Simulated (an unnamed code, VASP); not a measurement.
# The cost of calculations on SnGe31

The system is a periodic cell of composition SnGe31. A relaxation of the atoms and part of the cell at the r²SCAN level (32 atoms, 3×3×6 shifted k mesh) finished in 9.5 min in the unnamed code, on 8 threads of an Arm Neoverse N1.

Starting cell: 32 atoms, space group P-42m, edges of 11.350, 11.350 and 5.719 Å, angles of 90°, 23.02 Å³ per atom. Relaxation of the atoms and part of the cell, run with the unnamed code. Settings: plane waves to 500 eV with PAW; a 3×3×6 shifted k mesh; no spin polarisation. r²SCAN took 9.5 min on 8 threads of an Arm Neoverse N1. Result: relaxed volume 23.05 Å³/atom, gap 0.60 eV.

Another cell: 32 atoms, space group P-42m, edges of 11.354, 11.354 and 5.724 Å, angles of 90°, 23.06 Å³ per atom. Single point with forces, stress and fields on a grid, computed with VASP 6.6.1. Settings: plane waves to 500 eV with PAW (Ge_d, Sn_d); a 3×3×6 shifted k mesh; no spin polarisation; PBEsol. Result: gap 0.27 eV, pressure 0.3 GPa.

The r²SCAN run was launched with `dft run input.yaml --threads 8 --pin off --max-ram 12288MiB --backend cpu --events-out ev --progress --plain --runs-dir out`.

Each time is the wall time of a single run on a shared host, where other jobs can slow it. The times of the unnamed code are those of a development build of December 2026. Gaps are read on the k mesh, which can miss the band edges. Results belong to these settings; their convergence is not shown here.
